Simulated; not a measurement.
# Timings for AlSi11N16H: PBE, HSE06 and more

The system is a supercell of composition AlSi11N16H with a charge of +1 per cell. A run at the HSE06 level (29 atoms, 1×1×1 shifted k mesh) finished in 12 s, on 8 threads of an AMD EPYC 9R45 (Zen 5), building on an earlier run. Every run below took under a minute.

Cell: 29 atoms, edges of 7.663, 7.663 and 5.852 Å, angles of 90°, 90° and 120°, 10.26 Å³ per atom. Single points with forces, computed with an electronic-structure code. Settings: a 1×1×1 shifted k mesh; spin-polarised; total moment held. Each one ran with 8 threads of an AMD EPYC 9R45 (Zen 5).
- PBE (plane waves to 550 eV with PAW (an earlier set)): 2.1 s; gap 0.25 eV, largest force 0.025 eV/Å, net moment 1.00 μB
- r²SCAN (plane waves to 500 eV with PAW (an earlier set)): 3.7 s; gap 0.30 eV, largest force 0.311 eV/Å, net moment 1.00 μB
- HSE06 (plane waves to 420 eV with PAW (an earlier set); started from an earlier run; also populations, field gradients and analysis of states): 12 s; gap 0.94 eV, largest force 0.895 eV/Å, net moment 1.00 μB

No ratio to PBE is drawn for r²SCAN or HSE06, since the runs differ in settings. At one k point in this cell, the results of HSE06 may be off.

The HSE06 run was launched with `dft run input.yaml --threads 8 --pin off --max-ram 18841MiB --backend cpu --events-out ev --progress --plain --runs-dir out`.

Times are wall-clock times, each measured once on a shared host, where other jobs can slow it. The times of the program are those of a development build of December 2026. With spin, its times can include a search for a lower state. Gaps lie between the cell's highest filled and lowest empty level on the k mesh. The 1×1×1 mesh is coarse, and a denser one would cost more. The results hold for the settings shown, and need not be converged.
